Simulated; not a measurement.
# Timings for Sr4Hf3ZrO12: PBEsol and HSE06

The system is a periodic cell of composition Sr4Hf3ZrO12. A run at the HSE06+SOC level (40 atoms, 1×1×1 k mesh) finished in 13 min, on 7 threads of an Arm Neoverse V2.

Cell: 40 atoms, space group P-1, edges of 8.148 Å, angles of 90°, 13.52 Å³ per atom. Single point with forces, populations and analysis of states, run with an electronic-structure code. Settings: plane waves to 420 eV with PAW; a 1×1×1 k mesh; noncollinear spin. HSE06+SOC took 13 min on 7 threads of an Arm Neoverse V2. Result: gap 5.54 eV, largest force 0.155 eV/Å.

Starting cell: 40 atoms, space group P1, edges of 8.226 Å, angles of 90°, 13.92 Å³ per atom. Relaxation of the atoms and part of the cell, computed with an electronic-structure code. Further output: populations. Settings: plane waves to 420 eV with PAW; a 1×1×1 shifted k mesh; no spin polarisation; symmetry off. PBEsol took 58 s on 7 threads of an Arm Neoverse V2. Result: relaxed volume 13.52 Å³/atom, gap 4.66 eV.

The HSE06+SOC run was launched with `dft run in.yaml --threads 7 --pin off --max-ram 13300MiB --runs-dir r --events-out ev --progress --plain`.

Each time is the wall time of a single run on a shared host, where other jobs can slow it. The times of the program are those of a development build of December 2026. With spin, its times can include a search for a lower state. Gaps are read on the k mesh, which can miss the band edges. The 1×1×1 mesh is coarse, and a denser one would cost more. Results belong to these settings; their convergence is not shown here.
